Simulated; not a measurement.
# CH2FOS: results and run times by method

CH2FOS (SMILES O[CH]SF) has 6 atoms, and is taken here as neutral and with spin multiplicity 2. A run at the r²SCAN-D4/def2-SVP level (70 basis functions) finished in 3.6 s, on 1 thread of an Arm Neoverse V1.

Neighbour distances include: S–F 1.76 Å, C–S 1.66 Å, C–O 1.35 Å, O–H 0.96 Å. Single points, run with an electronic-structure code. Settings: unrestricted. Each run used 1 thread of an Arm Neoverse V1.
- r²SCAN-D4 (def2-SVP, 70 functions; no search from other starts): 3.6 s; energy −612.05706 hartree
- HF (STO-3G, 26 functions): 0.22 s; energy −603.51141 hartree

No ratio is drawn from the two times, since the runs differ in settings. ⟨S²⟩ of the unrestricted determinant reaches 0.92, against 0.75 for a pure spin state.

The r²SCAN-D4/def2-SVP run was launched with `dft run input.yaml --threads 1 --pin off --max-ram 2610MiB --events-out events.jsonl --progress --plain --runs-dir runs`.

Times are wall-clock times, each measured once on a shared host, where other jobs can slow it. The program was a development build of December 2026, and later builds may differ in speed. Unless noted, its times include a search for a lower state from other starts. Results belong to these settings; their convergence is not shown here.
